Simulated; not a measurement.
CH3CuGeSi: results and run times by method

CH3CuGeSi has 7 atoms, and is taken here as neutral and with spin multiplicity 1. A run at the r²SCAN-D4/def2-SVP level (110 basis functions) took 1.4 s, on 2 threads of an Intel Xeon 6975P-C (Granite Rapids). Every run below took under ten seconds.

Neighbour distances include: Cu–Ge 2.61 Å, Ge–C 1.84 Å, Cu–C 2.00 Å, Si–C 1.77 Å. Single points, run with an electronic-structure code. Hardware for each run: 2 threads of an Intel Xeon 6975P-C (Granite Rapids).

Method     Basis                     Energy (hartree)  HOMO–LUMO gap (eV)  Wall time  Notes
r²SCAN-D4  def2-SVP (110 functions)  −4046.15356       1.29                1.4 s      no search from other starts
HF         STO-3G (53 functions)     −3996.70869       –                   1.6 s

No cost ratio is given, since the runs differ in settings.

The r²SCAN-D4/def2-SVP run was launched with:
    dft run input.yaml --threads 2 --pin off --max-ram 4350MiB --events-out events.jsonl --progress --plain --runs-dir runs

Times are wall-clock times, each measured once on a shared host, where other jobs can slow it. The times of the program are those of a development build of December 2026. Unless noted, its times include a search for a lower state from other starts. The results hold for the settings shown, and need not be converged.
